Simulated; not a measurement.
# C2H7NSn at 8 levels of theory: results, times and hardware

C2H7NSn (SMILES C=[N][SnH2][CH3]) has 11 atoms, and is taken here as neutral and with spin multiplicity 1. A run at the CCSD(T)/def2-TZVPP level (241 basis functions) finished in 2.7 min, on 4 threads of an Arm Neoverse V2. Every run below took under five minutes.

Neighbour distances include: Sn–N 2.06 Å, Sn–C 2.13 Å, C–N 1.26 Å, Sn–H 1.71 to 1.72 Å. Single points, run with an electronic-structure code. Settings: core potential. Each one ran with 4 threads of an Arm Neoverse V2.

| Method | Basis | Energy (hartree) | Correlation energy (hartree) | HOMO–LUMO gap (eV) | Dipole (D) | Wall time | Notes |
| --- | --- | --- | --- | --- | --- | --- | --- |
| PBE-D4 | def2-TZVPP (241 functions) | −349.30639 | – | 3.74 | 1.25 | 2.0 s | also forces |
| r²SCAN-D4 | def2-TZVPP (241 functions) | −349.48392 | – | 4.21 | 1.30 | 3.5 s | also forces |
| PBE0-D4 | def2-TZVPP (241 functions) | −349.32947 | – | 6.19 | – | 2.4 s |  |
| ωB97M-V | def2-TZVPP (241 functions) | −349.36433 | – | 10.35 | 1.40 | 9.5 s | also forces |
| ωB97X-V | def2-TZVPP (241 functions) | −349.42628 | – | 10.77 | – | 6.5 s |  |
| B2PLYP | def2-TZVPP (241 functions) | −349.15562 | – | – | – | 4.5 s | 7 frozen orbitals |
| MP2 | def2-QZVPP (463 functions) | −348.75585 | −1.12626 | – | – | 18 s | 7 frozen orbitals |
| CCSD(T) | def2-TZVPP (241 functions) | −348.56385 | −0.94267 | – | – | 2.7 min | 7 frozen orbitals |

At the same numerical settings on the same kind of machine, r²SCAN-D4/def2-TZVPP took about 1.7 times as long as PBE-D4/def2-TZVPP, and ωB97M-V/def2-TZVPP about 4.6 times. No ratio to PBE-D4/def2-TZVPP is drawn for the other higher levels, since the runs differ in settings.

The CCSD(T)/def2-TZVPP run was launched with `dft run in.yaml --threads 4 --pin off --events-out ev --progress --plain --max-ram 10444MiB`.

Each time is the wall time of a single run on a host shared with other jobs, which makes it rough. The program was a development build of December 2026, and later builds may differ in speed. Unless noted, its times include a search for a lower state from other starts. Results belong to these settings; their convergence is not shown here.
